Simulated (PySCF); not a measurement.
# What ωB97X-D and PBE0 cost for C4H9S

C4H9S (SMILES CCC(C)[S-]) has 14 atoms, and is taken here with a charge of −1 and with spin multiplicity 1. An NMR calculation at the PBE0/pcSseg-1 level (137 basis functions) needed 11 s in PySCF, on 1 thread of an Arm Neoverse V1. Every run below took under a minute.

Neighbour distances: C–S 1.82 Å, C–C 1.52 to 1.54 Å, C–H 1.10 to 1.11 Å. NMR calculations, computed with PySCF 2.14.0 (with in-house routines). Settings: density fitting. Each one ran with 1 thread of an Arm Neoverse V1.

| Method | Basis | Mean C shielding (ppm) | Mean H shielding (ppm) | HOMO–LUMO gap (eV) | Wall time | Notes |
| --- | --- | --- | --- | --- | --- | --- |
| PBE0 | pcSseg-1 (137 functions) | 148.6 | 30.07 | 5.17 | 11 s | also field gradients |
| ωB97X-D | pcSseg-2 (313 functions) | 147.1 | 30.09 | 7.63 | 53 s |  |

No cost ratio is given, since the runs differ in settings.

Each time is the wall time of a single run on a host shared with other jobs, which makes it rough. Results belong to these settings; their convergence is not shown here.
